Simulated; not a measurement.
How long does r²SCAN take for Ti36CuO72?

The system is a supercell of composition Ti36CuO72. A run at the r²SCAN level (109 atoms, 1×1×1 k mesh) needed 5.2 s, on one NVIDIA H100 GPU and 4 threads of an AMD EPYC 7R13 (Zen 3). Every run below took under ten seconds.

Cell: 109 atoms, edges of 11.396, 11.396 and 11.091 Å, angles of 110°, 110° and 90°, 11.56 Å³ per atom. Single points with forces, computed with an electronic-structure code. Settings: spin-polarised; total moment held. Each one ran with one NVIDIA H100 GPU and 4 threads of an AMD EPYC 7R13 (Zen 3).

Method  Basis                         k mesh         Gap (eV)  Largest force (eV/Å)  Net moment (μB)  Wall time
PBE     PAW (an earlier set), 420 eV  1×1×1 shifted  0.05      0.101                 1.00             4.6 s
r²SCAN  PAW (an earlier set), 500 eV  1×1×1          0.11      0.129                 1.00             5.2 s

No ratio is drawn from the two times, since the runs differ in settings.

Times are wall-clock times, each measured once on a shared host, where other jobs can slow it. Other jobs may have used the GPU too. The program was a development build of December 2026, and later builds may differ in speed. With spin, its times can include a search for a lower state. Gaps lie between the cell's highest filled and lowest empty level on the k mesh. Some runs may not have reached the lowest state. Results belong to these settings; their convergence is not shown here.
